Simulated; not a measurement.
# What HF and r²SCAN cost for InSiH5O

InSiH5O (SMILES O[SiH+][InH3-]) has 8 atoms, and is taken here as neutral and with spin multiplicity 1. A run at the r²SCAN-D4/def2-SVP level (83 basis functions) needed 2.5 s, on 1 thread of an Intel Xeon Platinum 8259CL (Cascade Lake).

Neighbour distances include: In–Si 1.71 Å, Si–O 1.43 Å, In–H 1.43 Å, Si–H 1.28 Å. Single points, run with an electronic-structure code. Hardware for each run: 1 thread of an Intel Xeon Platinum 8259CL (Cascade Lake).

| Method | Basis | Energy (hartree) | HOMO–LUMO gap (eV) | Wall time | Notes |
| --- | --- | --- | --- | --- | --- |
| r²SCAN-D4 | def2-SVP (83 functions) | −557.07149 | 3.84 | 2.5 s | no search from other starts; core potential |
| HF | STO-3G (46 functions) | −6044.64832 | – | 1.0 s |  |

No cost ratio is given, since the runs differ in settings.

The r²SCAN-D4/def2-SVP run was launched with `dft run input.yaml --threads 1 --pin off --max-ram 2610MiB --events-out events.jsonl --progress --plain --runs-dir runs`.

Times are wall-clock times, each measured once on a shared host, where other jobs can slow it. The times of the program are those of a development build of December 2026. Unless noted, its times include a search for a lower state from other starts. Results belong to these settings; their convergence is not shown here.
